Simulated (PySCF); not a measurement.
# The cost of calculations on CH5ClF2

CH5ClF2 (SMILES CCl.F.F) has 9 atoms, and is taken here as neutral and with spin multiplicity 1. An NMR calculation at the PBE0/pcSseg-2 level (221 basis functions) took 19 s in PySCF, on 1 thread of an Arm Neoverse V2. Every run below took under a minute.

Neighbour distances: C–Cl 1.79 Å, F–H 0.94 Å, C–H 1.09 to 1.10 Å. No bond of normal length joins CH3Cl, HF and HF, which come within 1.69 Å. TDDFT calculation with polarisability, computed with PySCF 2.14.0 (with in-house routines). Settings: def2-SVPD (133 functions); density fitting. CAM-B3LYP (6 singlets and 2 triplets) took 12 s on 1 thread of an Arm Neoverse V2. Result: lowest singlet excitation 7.50 eV, HOMO–LUMO gap 11.57 eV.

The geometry is the same as above. NMR calculation with field gradients, computed with PySCF 2.14.0 (with in-house routines). Settings: pcSseg-2 (221 functions); density fitting. PBE0 took 19 s on 1 thread of an Arm Neoverse V2. Result: mean C shielding 150.2 ppm, mean H shielding 26.49 ppm, HOMO–LUMO gap 9.24 eV.

Each time is the wall time of a single run on a shared host, where other jobs can slow it. The results hold for the settings shown, and need not be converged.
